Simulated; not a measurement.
C2H7AlB at 2 levels of theory: results, times and hardware

C2H7AlB (SMILES B[C](C)[AlH2]) has 11 atoms, and is taken here as neutral and with spin multiplicity 2. A run at the r²SCAN-D4/def2-SVP level (95 basis functions) needed 2.4 s, on 2 threads of an Intel Xeon Platinum 8488C (Sapphire Rapids). Every run below took under ten seconds.

Neighbour distances include: Al–C 1.98 Å, C–C 1.50 Å, B–C 1.50 Å, Al–H 1.55 to 1.56 Å. Single points, computed with an electronic-structure code. Settings: unrestricted. Hardware for each run: 2 threads of an Intel Xeon Platinum 8488C (Sapphire Rapids).

Method     Basis                    Energy (hartree)  Wall time  Notes
r²SCAN-D4  def2-SVP (95 functions)  −347.35700        2.4 s      no search from other starts
HF         STO-3G (31 functions)    −342.21162        0.20 s

No cost ratio is given, since the runs differ in settings.

The r²SCAN-D4/def2-SVP run was launched with:
    dft run input.yaml --threads 2 --pin off --max-ram 4350MiB --events-out events.jsonl --progress --plain --runs-dir runs

Times are wall-clock times, each measured once on a host shared with other jobs, which makes it rough. The times of the program are those of a development build of December 2026. Unless noted, its times include a search for a lower state from other starts. The results hold for the settings shown, and need not be converged.
